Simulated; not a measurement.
# Mo2H4O8: results and run times by method

Mo2H4O8 has 14 atoms, and is taken here as neutral and with spin multiplicity 1. A run at the RPA@PBE/def2-TZVP level (352 basis functions) took 22 s, on 4 threads of an Intel Xeon 6975P-C (Granite Rapids), building on an earlier run.

Neighbour distances include: Mo–Mo 3.71 Å, Mo–O 1.65 to 2.46 Å, O–O 1.42 to 1.45 Å, Mo–H 1.67 to 1.68 Å. Single points, run with an electronic-structure code. Settings: core potential. Hardware for each run: 4 threads of an Intel Xeon 6975P-C (Granite Rapids).

| Method | Basis | Energy (hartree) | Correlation energy (hartree) | HOMO–LUMO gap (eV) | Dipole (D) | Wall time | Notes |
| --- | --- | --- | --- | --- | --- | --- | --- |
| BLYP-D4 | def2-TZVP (352 functions) | −740.94618 | – | 1.43 | – | 6.0 s | no search from other starts; started from an earlier run |
| PBE-D4 | def2-TZVP (352 functions) | −740.49018 | – | 1.41 | – | 4.4 s | no search from other starts; started from an earlier run |
| r²SCAN-D4 | def2-TZVP (352 functions) | −740.79889 | – | 1.68 | – | 8.0 s | no search from other starts; started from an earlier run |
| HF | def2-SVPD (284 functions) | −735.62845 | – | – | 2.73 | 11 s | also forces |
| HSE06-D4 | def2-TZVP (352 functions) | −740.26689 | – | 2.91 | 2.40 | 15 s | no search from other starts; started from an earlier run; also forces |
| PBE0-D4 | def2-TZVP (352 functions) | −740.29364 | – | 3.69 | – | 9.5 s | no search from other starts; started from an earlier run |
| ωB97X-V | def2-TZVP (352 functions) | −740.63542 | – | 8.33 | – | 20 s | no search from other starts; started from an earlier run |
| MP2 | def2-TZVP (352 functions) | −739.41336 | −3.02327 | – | – | 15 s | 8 frozen orbitals; no search from other starts; started from an earlier run |
| RPA@PBE | def2-TZVP (352 functions) | −740.44374 | −4.26244 | – | – | 22 s | 8 frozen orbitals; no search from other starts; started from an earlier run |

No ratio to PBE-D4/def2-TZVP is drawn for the higher levels, because of different settings or a start from an earlier run.

The RPA@PBE/def2-TZVP run was launched with `dft run in.yaml --threads 4 --pin off --events-out ev --progress --plain --max-ram 4787MiB`.

Times are wall-clock times, each measured once on a host shared with other jobs, which makes it rough. The program was a development build of December 2026, and later builds may differ in speed. Unless noted, its times include a search for a lower state from other starts. The results hold for the settings shown, and need not be converged.
